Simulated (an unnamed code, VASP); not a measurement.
# Timings for Li16H: r²SCAN

The system is a supercell of composition Li16H. A relaxation of the atoms at the r²SCAN level (17 atoms, 2×2×2 k mesh) needed 32 min in VASP, with 1 MPI rank on an AMD EPYC (Zen 5).

Starting cell: 17 atoms, edges of 6.980 Å, angles of 90°, 20.00 Å³ per atom. Relaxation of the atoms, computed with VASP 6.6.1. Settings: plane waves to 520 eV with PAW (H, Li_sv); a 2×2×2 k mesh; no spin polarisation. r²SCAN took 32 min with 1 MPI rank on an AMD EPYC (Zen 5). Result: no gap.

The time of r²SCAN includes a first step with PBE, which took 78 s.

Starting cell: 17 atoms, edges of 6.980 Å, angles of 90°, 20.00 Å³ per atom. Its atoms' positions may differ from those above. Relaxation of the atoms, run with the unnamed code. Settings: plane waves to 420 eV with PAW; a 3×3×3 k mesh; no spin polarisation; PBEsol. Result: no gap.

Each step of the r²SCAN run was launched with `mpirun -np 1 vasp_std > vasp.out`.

Each time is the wall time of a single run on a shared host, where other jobs can slow it. The unnamed code was a development build of December 2026. The 2×2×2 mesh is coarse, and a denser one would cost more. The results hold for the settings shown, and need not be converged.
